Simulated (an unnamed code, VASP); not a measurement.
# Ba8Ti8O24F: results and run times by method

The system is a supercell of composition Ba8Ti8O24F with a charge of −1 per cell. A run at the HSE06 level (41 atoms, 1×1×1 shifted k mesh) finished in 54 s in the unnamed code, on 8 threads of an Intel Xeon Platinum 8488C (Sapphire Rapids).

Cell: 41 atoms, edges of 7.969, 7.969 and 8.411 Å, angles of 90°, 13.03 Å³ per atom. Single points with forces, computed with the unnamed code. Settings: no spin polarisation. Each one ran with 8 threads of an Intel Xeon Platinum 8488C (Sapphire Rapids).
- PBE (plane waves to 420 eV with PAW (an earlier set); 2×2×2 shifted mesh): 9.4 s; gap 2.03 eV, largest force 0.092 eV/Å
- r²SCAN (plane waves to 500 eV with PAW (an earlier set); 1×1×1 shifted mesh): 7.2 s; gap 2.50 eV, largest force 0.243 eV/Å
- HSE06 (plane waves to 420 eV with PAW (an earlier set); 1×1×1 shifted mesh): 54 s; gap 3.71 eV, largest force 0.526 eV/Å

No ratio to PBE is drawn for r²SCAN or HSE06, since the runs differ in settings.

Cell: 41 atoms, edges of 7.969, 7.969 and 8.411 Å, angles of 90°, 13.03 Å³ per atom. Its atoms' positions may differ from those above. Single points with forces and stress, computed with VASP 6.6.1. Settings: plane waves to 520 eV with PAW (Ba_sv, F, O, Ti_sv); a 1×1×1 k mesh; no spin polarisation.
- PBE: largest force 0.219 eV/Å
- PBE0 (PRECFOCK = Fast): largest force 0.469 eV/Å

The HSE06 run was launched with `dft run input.yaml --threads 8 --pin off --max-ram 19783MiB --backend cpu --events-out ev --progress --plain --runs-dir out`.

Each time is the wall time of a single run on a host shared with other jobs, which makes it rough. The times of the unnamed code are those of a development build of December 2026. Gaps lie between the cell's highest filled and lowest empty level on the k mesh. The 1×1×1 mesh is coarse, and a denser one would cost more. The results hold for the settings shown, and need not be converged.
